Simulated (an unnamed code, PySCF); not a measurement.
# What r²SCAN and CCSD(T) cost for C5H3FOS

C5H3FOS (SMILES O=C(F)c1ccsc1) has 11 atoms, and is taken here as neutral and with spin multiplicity 1. A run at the CCSD(T)/def2-SVP level (131 basis functions) finished in 24 s in the unnamed code, on 4 threads of an Arm Neoverse V1.

Neighbour distances include: C–S 1.70 to 1.72 Å, C–F 1.34 Å, C–O 1.19 Å, C–C 1.37 to 1.47 Å. Single points, run with the unnamed code. Each one ran with 4 threads of an Arm Neoverse V1.

| Method | Basis | Energy (hartree) | Correlation energy (hartree) | Wall time | Notes |
| --- | --- | --- | --- | --- | --- |
| MP2 | def2-TZVPP (301 functions) | −764.50156 | −1.42474 | 9.0 s | 12 frozen orbitals |
| CCSD(T) | def2-SVP (131 functions) | −763.71933 | −1.21285 | 24 s | 12 frozen orbitals |

No ratio is drawn from the two times, since the runs differ in settings.

Another geometry was used too. Neighbour distances include: C–S 1.70 to 1.73 Å, C–F 1.37 Å, C–O 1.18 Å, C–C 1.35 to 1.45 Å. NMR calculation with field gradients, run with PySCF 2.14.0 (with in-house routines). Settings: pcSseg-1 (158 functions); density fitting; PBE0. Result: mean C shielding 44.5 ppm, mean H shielding 23.93 ppm, HOMO–LUMO gap 5.94 eV.

Neighbour distances include: C–S 1.70 to 1.73 Å, C–F 1.37 Å, C–O 1.18 Å, C–C 1.35 to 1.45 Å. Single point, run with the unnamed code. Settings: def2-SVP (131 functions); no search from other starts. r²SCAN-D4 took 1.9 s on 4 threads of an Arm Neoverse V1. Result: energy −764.99071 hartree.

The CCSD(T)/def2-SVP run was launched with `dft run input.yaml --threads 4 --pin off --max-ram 7830MiB --events-out events.jsonl --progress --plain --runs-dir runs`.

Times are wall-clock times, each measured once on a host shared with other jobs, which makes it rough. The unnamed code was a development build of December 2026, and later builds may differ in speed. Unless noted, its times include a search for a lower state from other starts. Results belong to these settings; their convergence is not shown here.
